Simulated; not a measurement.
# Timings for SnNH3S: PBE, CCSD(T) and more

SnNH3S (SMILES [NH2][Sn][SH]) has 6 atoms, and is taken here as neutral and with spin multiplicity 1. A run at the CCSD(T)/def2-SVP level (73 basis functions) finished in 9.3 s, on 1 thread of an Intel Xeon Platinum 8488C (Sapphire Rapids).

Neighbour distances: Sn–S 2.44 Å, Sn–N 2.01 Å, S–H 1.34 Å, N–H 1.01 Å. Single points, run with an electronic-structure code. Settings: def2-SVP (73 functions); core potential. Each one ran with 1 thread of an Intel Xeon Platinum 8488C (Sapphire Rapids).

| Method | Energy (hartree) | Correlation energy (hartree) | HOMO–LUMO gap (eV) | Wall time | Notes |
| --- | --- | --- | --- | --- | --- |
| BLYP | −668.85077 | – | 3.21 | 3.9 s |  |
| PBE | −668.68464 | – | 3.29 | 3.3 s |  |
| r²SCAN | −668.94858 | – | 3.63 | 6.6 s |  |
| HF | −666.94986 | – | 9.93 | 2.2 s |  |
| B3LYP | −669.01653 | – | 4.68 | 4.5 s |  |
| HSE06 | −668.71539 | – | 4.40 | 4.8 s |  |
| PBE0 | −668.72699 | – | 5.15 | 4.5 s |  |
| B2PLYP | −668.44931 | – | – | 6.3 s | 10 frozen orbitals |
| MP2 | −667.34827 | −0.39841 | – | 2.2 s | 10 frozen orbitals |
| RPA@PBE | −667.57859 | −0.66628 | – | 6.3 s | 10 frozen orbitals |
| CCSD(T) | −667.39707 | −0.44720 | – | 9.3 s | 10 frozen orbitals |

On like hardware and at like settings, B2PLYP took about 1.9 times as long as PBE, MP2 about 0.67 times and RPA@PBE about 1.9 times. A ratio under one can come from fewer iterations or a quieter host. No ratio to PBE is drawn for r²SCAN or CCSD(T), since the runs differ in settings. MP2 gives 89 % of the correlation energy of CCSD(T).

The CCSD(T) run was launched with `dft run run.yaml --threads 1 --pin off --max-ram 2610MiB --events-out events.jsonl --progress --plain --runs-dir runs`.

Times are wall-clock times, each measured once on a shared host, where other jobs can slow it. The times of the program are those of a development build of December 2026. Unless noted, its times include a search for a lower state from other starts. The results hold for the settings shown, and need not be converged.
